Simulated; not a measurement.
# How long does B2PLYP take for W2Co2?

W2Co2 has 4 atoms, and is taken here as neutral and with spin multiplicity 3, which need not be its ground state. A run at the B2PLYP/def2-TZVP level (170 basis functions) finished in 64 s, on 4 threads of an Arm Neoverse V1, building on an earlier run. Every run below took under five minutes.

Neighbour distances: W–W 2.23 Å, W–Co 2.18 to 3.09 Å, Co–Co 2.14 Å. Single points, run with an electronic-structure code. Settings: def2-TZVP (170 functions); unrestricted; no search from other starts; core potential; started from an earlier run. Each run used 4 threads of an Arm Neoverse V1.

| Method | Energy (hartree) | Wall time | Notes |
| --- | --- | --- | --- |
| PBE-D4 | −2899.29691 | 20 s |  |
| r²SCAN-D4 | −2899.64436 | 53 s |  |
| PBE0-D4 | −2899.05529 | 46 s |  |
| ωB97X-V | −2899.07897 | 3.3 min |  |
| B2PLYP | −2898.84230 | 64 s | 10 frozen orbitals |

No ratio to PBE-D4 is drawn for the higher levels, because of a start from an earlier run. ⟨S²⟩ of the unrestricted determinant reaches 4.98, against 2.00 for a pure spin state.

The B2PLYP run was launched with `dft run in.yaml --threads 4 --pin off --events-out ev --progress --plain --max-ram 4787MiB`.

Times are wall-clock times, each measured once on a host shared with other jobs, which makes it rough. The program was a development build of December 2026, and later builds may differ in speed. Results belong to these settings; their convergence is not shown here.
